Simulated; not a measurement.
Timings for Cu4Ga: PBE, MP2 and more

Cu4Ga has 5 atoms, and is taken here as neutral and with spin multiplicity 4, which need not be its ground state. A run at the MP2/def2-TZVP level (228 basis functions) took 27 s, on 4 threads of an Intel Xeon 6975P-C (Granite Rapids), building on an earlier run. Every run below took under a minute.

Neighbour distances: Cu–Ga 2.56 to 2.58 Å, Cu–Cu 2.41 to 2.45 Å. Single points, run with an electronic-structure code. Settings: unrestricted; no search from other starts. Hardware for each run: 4 threads of an Intel Xeon 6975P-C (Granite Rapids).

Method     Basis                      Energy (hartree)  Correlation energy (hartree)  Wall time  Notes
PBE-D4     def2-TZVP (228 functions)  −8485.76436       –                             5.0 s      started from an earlier run
B97M-V     def2-TZVP (228 functions)  −8485.26194       –                             22 s       started from an earlier run
r²SCAN-D4  def2-TZVP (228 functions)  −8486.93887       –                             15 s       started from an earlier run
HF         STO-3G (90 functions)      −8383.21765       –                             12 s
PBE0-D4    def2-TZVP (228 functions)  −8485.74716       –                             15 s       started from an earlier run
MP2        def2-TZVP (228 functions)  −8480.90400       −1.96022                      27 s       45 frozen orbitals; started from an earlier run

No ratio to PBE-D4/def2-TZVP is drawn for the higher levels, because of a start from an earlier run. ⟨S²⟩ of the unrestricted determinant reaches 9.76, against 3.75 for a pure spin state.

The MP2/def2-TZVP run was launched with:
    dft run in.yaml --threads 4 --pin off --events-out ev --progress --plain --max-ram 4787MiB

Each time is the wall time of a single run on a shared host, where other jobs can slow it. The program was a development build of December 2026, and later builds may differ in speed. Results belong to these settings; their convergence is not shown here.
